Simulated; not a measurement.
# Timings for Ca2SnS4: PBEsol and r²SCAN

The system is a crystal of composition Ca2SnS4. A relaxation of cell and atoms at the r²SCAN+rVV10 level (7 atoms, 6×6×6 k mesh) needed 99 s, on 2 threads of an AMD EPYC 7R13 (Zen 3).

Starting cell: 7 atoms, space group I-42m, edges of 6.465 Å, angles of 116.3°, 116.3° and 96.5°, 28.63 Å³ per atom. Relaxation of cell and atoms, run with an electronic-structure code. Settings: plane waves to 500 eV with PAW; a 6×6×6 k mesh; no spin polarisation. r²SCAN+rVV10 took 99 s on 2 threads of an AMD EPYC 7R13 (Zen 3). Result: relaxed volume 28.58 Å³/atom, gap 2.73 eV.

Starting cell: 14 atoms, space group P1, edges of 6.448, 12.942 and 6.341 Å, angles of 115.2°, 117.9° and 95.3°, 28.15 Å³ per atom. Relaxation of cell and atoms, computed with an electronic-structure code. Settings: plane waves to 420 eV with PAW; a 4×4×4 k mesh; no spin polarisation. PBEsol took 67 s on one NVIDIA H100 GPU and 2 threads of an AMD EPYC 7R13 (Zen 3). Result: relaxed volume 25.59 Å³/atom, gap 1.34 eV.

The r²SCAN+rVV10 run was launched with `dft run input.yaml --threads 2 --pin off --max-ram 20275MiB --backend cpu --events-out ev --progress --plain --runs-dir out`.

Times are wall-clock times, each measured once on a shared host, where other jobs can slow it. Other jobs may have used the GPU too. The program was a development build of December 2026, and later builds may differ in speed. Gaps are read on the k mesh, which can miss the band edges. Results belong to these settings; their convergence is not shown here.
